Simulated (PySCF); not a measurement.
# C7H12BN at 2 levels of theory: results, times and hardware

C7H12BN (SMILES CB(C)C(C#N)=C(C)C) has 21 atoms, and is taken here as neutral and with spin multiplicity 1. An NMR calculation at the PBE0/pcSseg-1 level (213 basis functions) finished in 50 s in PySCF, on 1 thread of an Intel Xeon 6975P-C (Granite Rapids).

Neighbour distances: C–N 1.16 Å, C–C 1.37 to 1.50 Å, B–C 1.57 to 1.58 Å, C–H 1.09 to 1.11 Å. NMR calculations, run with PySCF 2.14.0 (with in-house routines). Settings: pcSseg-1 (213 functions); density fitting. Each run used 1 thread of an Intel Xeon 6975P-C (Granite Rapids).
- CAM-B3LYP: 44 s; mean C shielding 107.9 ppm, mean H shielding 29.70 ppm, HOMO–LUMO gap 8.02 eV
- PBE0 (also field gradients and fields on a grid): 50 s; mean C shielding 110.5 ppm, mean H shielding 29.60 ppm, HOMO–LUMO gap 5.66 eV

No ratio is drawn from the two times, since the runs differ in settings.

Times are wall-clock times, each measured once on a shared host, where other jobs can slow it. The results hold for the settings shown, and need not be converged.
